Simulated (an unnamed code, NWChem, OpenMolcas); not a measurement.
# How long does CCSD(T) take for SiH4O3?

SiH4O3 has 8 atoms, and is taken here with a charge of −1 and with spin multiplicity 2. A run at the CCSD(T)/def2-SVP level (80 basis functions) finished in 20 s in the unnamed code, on 1 thread of an Arm Neoverse V1.

Neighbour distances: Si–O 1.74 to 1.75 Å, Si–H 1.55 Å, O–H 0.97 Å. Single points, run with the unnamed code. Settings: def2-SVP (80 functions); unrestricted. Each run used 1 thread of an Arm Neoverse V1.

| Method | Energy (hartree) | Correlation energy (hartree) | Wall time | Notes |
| --- | --- | --- | --- | --- |
| PBE | −516.97515 | – | 2.5 s |  |
| SVWN5 | −514.58767 | – | 1.4 s |  |
| r²SCAN | −517.22931 | – | 6.3 s |  |
| HF | −515.61701 | – | 0.99 s |  |
| B3LYP | −517.38193 | – | 3.9 s |  |
| PBE0-D4 | −517.00672 | – | 3.9 s |  |
| ωB97M-V | −517.26580 | – | 16 s |  |
| B2PLYP | −517.03546 | – | 4.5 s | 8 frozen orbitals |
| MP2 | −516.29310 | −0.67609 | 1.1 s | 8 frozen orbitals |
| RPA@PBE | −516.60502 | −1.03442 | 3.6 s | 8 frozen orbitals |
| CCSD(T) | −516.33176 | −0.71475 | 20 s | 8 frozen orbitals |

No ratio to PBE is drawn for the higher levels, because of different settings or searches for a lower state. MP2 gives 95 % of the correlation energy of CCSD(T).

Another geometry was used too. Neighbour distances: Si–O 1.63 to 1.64 Å, Si–H 1.48 Å, O–H 0.96 Å. Single points, run with OpenMolcas 26.06. Settings: 6-311+G** (120 functions); unrestricted. Each one ran with 1 thread of an AMD EPYC 7R43 (Zen 3).

| Method | Energy (hartree) |
| --- | --- |
| PBE | −517.37595 |
| r²SCAN | −517.62834 |
| HF | −516.02598 |
| B3LYP | −517.79111 |

The highest filled level lies above zero in at least one run, where the extra charge is then held only by the finite basis.

The geometry is the same as just above. Single points, run with NWChem 7.3.0. Settings: 6-311+G** (120 functions); unrestricted.

| Method | Energy (hartree) | Correlation energy (hartree) | Notes |
| --- | --- | --- | --- |
| PBE | −517.37595 | – |  |
| HF | −516.02598 | – |  |
| B3LYP | −517.79111 | – |  |
| MP2 | −516.74648 | −0.72051 | 8 frozen orbitals |

No ratio to PBE is drawn for B3LYP or MP2, because of different hardware or settings or possibly different loads on the hosts. The highest filled level lies above zero in at least one run, where the extra charge is then held only by the finite basis.

The CCSD(T)/def2-SVP run was launched with `dft run molecule.yaml --threads 1 --pin off --max-ram 3480MiB --events-out events.jsonl --progress --plain --runs-dir runs`.

Each time is the wall time of a single run on a host shared with other jobs, which makes it rough. The times of the unnamed code are those of a development build of December 2026. Unless noted, its times include a search for a lower state from other starts. Results belong to these settings; their convergence is not shown here.
